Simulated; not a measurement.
# How long does r²SCAN take for SrHf7O15?

The system is a periodic cell of composition SrHf7O15. A relaxation of cell and atoms at the r²SCAN level (23 atoms, 2×4×4 k mesh) finished in 8.9 min, on 8 threads of an AMD EPYC 7R43 (Zen 3). Every run below took under ten minutes.

Starting cell: 23 atoms, space group P1, edges of 10.064, 5.032 and 5.172 Å, angles of 90°, 11.39 Å³ per atom. Relaxations of cell and atoms, run with an electronic-structure code. Settings: a 2×4×4 k mesh; no spin polarisation.

| Method | Basis | Relaxed volume (Å³/atom) | Gap (eV) | Wall time | Hardware |
| --- | --- | --- | --- | --- | --- |
| PBE | PAW (an earlier set), 420 eV | 12.08 | 3.83 | 2.3 min | 8 threads, Intel Xeon 6975P-C (Granite Rapids) |
| PBEsol | PAW (an earlier set), 420 eV | 11.67 | 3.84 | 2.7 min | 8 threads, Intel Xeon 6975P-C (Granite Rapids) |
| r²SCAN | PAW (an earlier set), 500 eV | 11.80 | 4.40 | 8.9 min | 8 threads, AMD EPYC 7R43 (Zen 3) |

No ratio to PBE is drawn for r²SCAN, since the runs differ in hardware and settings.

The r²SCAN run was launched with `dft run input.yaml --threads 8 --pin off --max-ram 24576MiB --backend cpu --events-out ev --progress --plain --runs-dir out`.

Each time is the wall time of a single run on a host shared with other jobs, which makes it rough. The times of the program are those of a development build of December 2026. Gaps are read on the k mesh, which can miss the band edges. The results hold for the settings shown, and need not be converged.
